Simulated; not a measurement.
# What r²SCAN and CCSD(T) cost for ZnSiNHF

ZnSiNHF (SMILES F[Si]=[N][ZnH]) has 5 atoms, and is taken here as neutral and with spin multiplicity 2. A run at the CCSD(T)/def2-SVP level (82 basis functions) took 51 s, on 1 thread of an Arm Neoverse V1. Every run below took under a minute.

Neighbour distances: Zn–N 1.83 Å, Si–F 1.63 Å, Si–N 1.61 Å, Zn–H 1.53 Å. Single points, computed with an electronic-structure code. Settings: unrestricted. Hardware for each run: 1 thread of an Arm Neoverse V1.
- MP2 (def2-TZVPP, 182 functions; 12 frozen orbitals): 49 s; energy −2222.66324 hartree, correlation energy −1.37049 hartree
- CCSD(T) (def2-SVP, 82 functions; 12 frozen orbitals): 51 s; energy −2221.54514 hartree, correlation energy −0.80658 hartree

No cost ratio is given, since the runs differ in settings.

Another geometry was used too. Neighbour distances: Zn–N 1.82 Å, Si–F 1.63 Å, Si–N 1.61 Å, Zn–H 1.48 Å. Single point, computed with an electronic-structure code. Settings: def2-SVP (82 functions); unrestricted; no search from other starts. r²SCAN-D4 took 6.9 s on 1 thread of an Arm Neoverse V1. Result: energy −2223.49970 hartree.

The CCSD(T)/def2-SVP run was launched with `dft run input.yaml --threads 1 --pin off --max-ram 2610MiB --events-out events.jsonl --progress --plain --runs-dir runs`.

Times are wall-clock times, each measured once on a host shared with other jobs, which makes it rough. The times of the program are those of a development build of December 2026. Unless noted, its times include a search for a lower state from other starts. The results hold for the settings shown, and need not be converged.
